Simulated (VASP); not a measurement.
# Timings for Mo7Te6S8: PBEsol and r²SCAN

The system is an interface cell of composition Mo7Te6S8. A run at the r²SCAN+rVV10 level (21 atoms, 6×6×1 k mesh) finished in 4.3 h in VASP, with 1 MPI rank on an AMD EPYC (Zen 5).

Cell: 21 atoms, edges of 6.124, 6.124 and 24.940 Å, angles of 90°, 90° and 120°. Single point with forces and stress, computed with VASP 6.6.1. Settings: plane waves to 400 eV with PAW (Mo_sv, S, Te); a 6×6×1 k mesh; no spin polarisation. PBEsol-D4 took 54 min with 1 MPI rank on an Intel Xeon. Result: gap 1.05 eV, largest force 0.032 eV/Å.

Another structure of this composition: 21 atoms, edges of 6.237, 6.237 and 24.940 Å, angles of 90°, 90° and 120°. Single point with forces and stress, computed with VASP 6.6.1. Settings: plane waves to 440 eV with PAW (Mo_sv, S, Te); a 6×6×1 k mesh; no spin polarisation. r²SCAN+rVV10 took 4.3 h with 1 MPI rank on an AMD EPYC (Zen 5). Result: gap 1.02 eV, largest force 0.059 eV/Å.

The time of r²SCAN+rVV10 includes a first step with PBE, which took 58 min.

Each step of the r²SCAN+rVV10 run was launched with `mpirun -np 1 vasp_std > vasp.out`.

Times are wall-clock times, each measured once on a host shared with other jobs, which makes it rough. Gaps lie between the cell's highest filled and lowest empty level on the k mesh. Results belong to these settings; their convergence is not shown here.
